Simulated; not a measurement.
# The cost of calculations on Zr3TiO8

The system is a crystal of composition Zr3TiO8. A run at the HSE06 level (12 atoms, 4×2×4 k mesh) needed 67 s, on one NVIDIA H100 GPU and 2 threads of an AMD EPYC 7R13 (Zen 3). Every run below took under five minutes.

Cell: 12 atoms, space group Pmm2, edges of 3.549, 7.100 and 5.243 Å, angles of 90°, 11.01 Å³ per atom. Single points with forces, stress and bands on a path, computed with an electronic-structure code. Settings: no spin polarisation. Hardware for each run: one NVIDIA H100 GPU and 2 threads of an AMD EPYC 7R13 (Zen 3).
- PBE (plane waves to 420 eV with PAW; 8×4×6 mesh): 18 s; gap 2.71 eV, pressure 4.2 GPa, largest force 0.085 eV/Å
- r²SCAN (plane waves to 500 eV with PAW; 8×4×6 mesh; also fields on a grid): 16 s; gap 3.05 eV, pressure 0.0 GPa, largest force 0.003 eV/Å
- HSE06 (plane waves to 420 eV with PAW; 4×2×4 mesh): 67 s; gap 4.27 eV, pressure −2.7 GPa, largest force 0.122 eV/Å
- PBE0 (plane waves to 420 eV with PAW; 4×2×4 mesh; also fields on a grid): 70 s; gap 5.03 eV, pressure −2.7 GPa, largest force 0.127 eV/Å

No ratio to PBE is drawn for r²SCAN, HSE06 or PBE0, since the runs differ in settings.

Starting cell: 12 atoms, space group Pmm2, edges of 3.567, 7.151 and 5.313 Å, angles of 90°, 11.29 Å³ per atom. Relaxations of cell and atoms, run with an electronic-structure code. Further output: fields on a grid. Settings: a 6×4×4 k mesh; no spin polarisation. Hardware for each run: one NVIDIA H100 GPU and 2 threads of an AMD EPYC 7R13 (Zen 3).
- PBEsol (plane waves to 420 eV with PAW): 56 s; relaxed volume 10.80 Å³/atom, gap 2.72 eV
- r²SCAN (plane waves to 500 eV with PAW): 50 s; relaxed volume 11.01 Å³/atom, gap 3.05 eV

No cost ratio is given, since the runs differ in settings.

Each time is the wall time of a single run on a shared host, where other jobs can slow it. Other jobs may have used the GPU too. The times of the program are those of a development build of December 2026. Gaps are read on the k mesh, which can miss the band edges. The results hold for the settings shown, and need not be converged.
